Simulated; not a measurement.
# CH7GeNSi: results and run times by method

CH7GeNSi (SMILES C[NH+]1[SiH2][GeH-]1) has 11 atoms, and is taken here as neutral and with spin multiplicity 1. A run at the r²SCAN-D4/def2-SVP level (113 basis functions) needed 2.8 s, on 2 threads of an Arm Neoverse V1. Every run below took under ten seconds.

Neighbour distances include: Ge–Si 2.35 Å, Ge–N 2.15 Å, Si–N 1.85 Å, C–N 1.44 Å. Single points, computed with an electronic-structure code. Hardware for each run: 2 threads of an Arm Neoverse V1.

| Method | Basis | Energy (hartree) | Wall time | Notes |
| --- | --- | --- | --- | --- |
| r²SCAN-D4 | def2-SVP (113 functions) | −2463.03426 | 2.8 s | no search from other starts |
| HF | STO-3G (44 functions) | −2432.54312 | 0.24 s |  |

No cost ratio is given, since the runs differ in settings.

The r²SCAN-D4/def2-SVP run was launched with `dft run input.yaml --threads 2 --pin off --max-ram 4350MiB --events-out events.jsonl --progress --plain --runs-dir runs`.

Each time is the wall time of a single run on a shared host, where other jobs can slow it. The times of the program are those of a development build of December 2026. Unless noted, its times include a search for a lower state from other starts. The results hold for the settings shown, and need not be converged.
